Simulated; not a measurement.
# The cost of calculations on BeCu2SnTe4

The system is a crystal of composition BeCu2SnTe4. A run at the r²SCAN level (8 atoms, 6×6×6 k mesh) needed 52 s, on 2 threads of an Arm Neoverse V2. Every run below took under five minutes.

Cell: 8 atoms, space group I-42m, edges of 7.371 Å, angles of 132.1°, 132.1° and 70.1°, 27.02 Å³ per atom. Single points with forces, stress and bands on a path, run with an electronic-structure code. Settings: a 6×6×6 k mesh; no spin polarisation. Each run used 2 threads of an Arm Neoverse V2.
- PBE (plane waves to 420 eV with PAW): 26 s; no gap, pressure 1.3 GPa, largest force 0.191 eV/Å
- r²SCAN (plane waves to 500 eV with PAW): 52 s; no gap, pressure 0.0 GPa, largest force 0.000 eV/Å

No cost ratio is given, since the runs differ in settings.

Starting cell: 8 atoms, space group I-42m, edges of 7.295 Å, angles of 131.9°, 131.9° and 70.3°, 26.32 Å³ per atom. Relaxation of cell and atoms, run with an electronic-structure code. Further output: fields on a grid. Settings: plane waves to 500 eV with PAW; a 6×6×6 k mesh; no spin polarisation. r²SCAN+rVV10 took 2.4 min on 4 threads of an Intel Xeon Platinum 8259CL (Cascade Lake). Result: relaxed volume 26.60 Å³/atom, no gap.

The r²SCAN run was launched with `dft run input.yaml --threads 2 --pin off --max-ram 3686MiB --backend cpu --events-out ev --progress --plain --runs-dir out`.

Each time is the wall time of a single run on a shared host, where other jobs can slow it. The times of the program are those of a development build of December 2026. The results hold for the settings shown, and need not be converged.
